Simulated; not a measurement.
What HF and r²SCAN cost for CH4O2Se

CH4O2Se (SMILES CO[SeH]=O) has 8 atoms, and is taken here as neutral and with spin multiplicity 1. A run at the r²SCAN-D4/def2-SVP level (94 basis functions) needed 1.4 s, on 2 threads of an Arm Neoverse V1. Every run below took under ten seconds.

Neighbour distances: Se–O 1.57 to 1.82 Å, C–O 1.41 Å, Se–H 1.53 Å, C–H 1.09 Å. Single points, computed with an electronic-structure code. Each run used 2 threads of an Arm Neoverse V1.

Method     Basis                    Energy (hartree)  Wall time  Notes
r²SCAN-D4  def2-SVP (94 functions)  −2591.86817       1.4 s      no search from other starts
HF         STO-3G (37 functions)    −2560.73510       0.18 s

No ratio is drawn from the two times, since the runs differ in settings.

The r²SCAN-D4/def2-SVP run was launched with:
    dft run input.yaml --threads 2 --pin off --max-ram 4350MiB --events-out events.jsonl --progress --plain --runs-dir runs

Times are wall-clock times, each measured once on a host shared with other jobs, which makes it rough. The times of the program are those of a development build of December 2026. Unless noted, its times include a search for a lower state from other starts. The results hold for the settings shown, and need not be converged.
